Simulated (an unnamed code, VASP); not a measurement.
What PBE cost for CuZn3

The system is a crystal of composition CuZn3. A run at the r²SCAN level (4 atoms, 10×10×3 k mesh) finished in VASP, with 1 MPI rank on an Intel Xeon Platinum 8259CL (Cascade Lake).

Cell: 4 atoms, space group Cmmm, edges of 2.644, 2.644 and 8.541 Å, angles of 90°, 90° and 110.1°, 14.02 Å³ per atom. Single points with forces and stress, run with the unnamed code. Settings: plane waves to 420 eV with PAW; no spin polarisation.

Method  k mesh   Gap (eV)  Pressure (GPa)  Largest force (eV/Å)  Wall time  Hardware                    Notes
LDA     16×16×6  none      −10.1           0.078                 2.2 min    1 thread, Arm Neoverse V2   also analysis of states
PBE     11×11×3  none      −0.1            0.119                 6.0 s      2 threads, Arm Neoverse V1  also fields on a grid

No cost ratio is given, since the runs differ in hardware and settings.

Another cell: 4 atoms, space group Cmmm, edges of 2.597, 2.597 and 8.389 Å, angles of 90°, 90° and 110.1°, 13.28 Å³ per atom. Single point with forces and stress, run with VASP 6.6.1. Settings: plane waves to 660 eV with PAW (Cu, Zn); a 10×10×3 k mesh; no spin polarisation; r²SCAN. Result: no gap, pressure 0.4 GPa.

Each step of the r²SCAN run was launched with:
    mpirun -np 1 vasp_std > vasp.out

Each time is the wall time of a single run on a host shared with other jobs, which makes it rough. The times of the unnamed code are those of a development build of December 2026. The results hold for the settings shown, and need not be converged.
